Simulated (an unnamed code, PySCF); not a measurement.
# What CCSD(T) cost for CH5SSi

CH5SSi (SMILES CS[SiH2]) has 8 atoms, and is taken here as neutral and with spin multiplicity 2. A run at the CCSD(T)/def2-SVP level (75 basis functions) needed 4.5 s in the unnamed code, on 1 thread of an AMD EPYC 9R45 (Zen 5).

Neighbour distances: Si–S 2.17 Å, C–S 1.86 Å, Si–H 1.51 to 1.52 Å, C–H 1.11 Å. Single points, computed with the unnamed code. Settings: unrestricted. Each one ran with 1 thread of an AMD EPYC 9R45 (Zen 5).

| Method | Basis | Energy (hartree) | Correlation energy (hartree) | Wall time | Notes |
| --- | --- | --- | --- | --- | --- |
| MP2 | def2-TZVPP (185 functions) | −727.71990 | −0.46092 | 3.3 s | 11 frozen orbitals |
| CCSD(T) | def2-SVP (75 functions) | −727.39384 | −0.42216 | 4.5 s | 11 frozen orbitals |

No ratio is drawn from the two times, since the runs differ in settings.

Another geometry was used too. Neighbour distances: Si–S 2.13 Å, C–S 1.82 Å, Si–H 1.50 Å, C–H 1.10 Å. Single points, computed with PySCF 2.14.0 (with in-house routines). Settings: def2-TZVP (135 functions); unrestricted; density fitting. Hardware for each run: 1 thread of an Intel Xeon 6975P-C (Granite Rapids).

| Method | Energy (hartree) | Dipole (D) |
| --- | --- | --- |
| M06-L | −728.79023 | 1.48 |
| M06-2X | −728.73825 | 1.48 |

The CCSD(T)/def2-SVP run was launched with `dft run input.yaml --threads 1 --pin off --max-ram 2610MiB --events-out events.jsonl --progress --plain --runs-dir runs`.

Each time is the wall time of a single run on a host shared with other jobs, which makes it rough. The unnamed code was a development build of December 2026, and later builds may differ in speed. Unless noted, its times include a search for a lower state from other starts. The results hold for the settings shown, and need not be converged.
